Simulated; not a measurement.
# How long does PBE0 take for MgZr7O16?

The system is a supercell of composition MgZr7O16 with a charge of −2 per cell. A run at the PBE0 level (24 atoms, 1×1×1 shifted k mesh) needed 9.8 s, on 8 threads of an Intel Xeon Platinum 8488C (Sapphire Rapids), building on an earlier run. Every run below took under ten seconds.

Cell: 24 atoms, edges of 7.358 Å, angles of 121°, 121° and 88.2°, 11.55 Å³ per atom. Single points with forces, computed with an electronic-structure code. Settings: plane waves to 420 eV with PAW (an earlier set); a 1×1×1 shifted k mesh; no spin polarisation. Each one ran with 8 threads of an Intel Xeon Platinum 8488C (Sapphire Rapids).
- PBE: 1.3 s; gap 4.37 eV, largest force 1.185 eV/Å
- PBE0 (started from an earlier run): 9.8 s; gap 6.76 eV, largest force 1.323 eV/Å

No cost ratio is given, since the runs differ in settings. From PBE to PBE0 the gap goes from 4.37 to 6.76 eV. The forces show that the atoms are well away from equilibrium.

The PBE0 run was launched with `dft run input.yaml --threads 8 --pin off --max-ram 18841MiB --backend cpu --events-out ev --progress --plain --runs-dir out`.

Each time is the wall time of a single run on a shared host, where other jobs can slow it. The program was a development build of December 2026, and later builds may differ in speed. Gaps lie between the cell's highest filled and lowest empty level on the k mesh. The 1×1×1 mesh is coarse, and a denser one would cost more. Results belong to these settings; their convergence is not shown here.
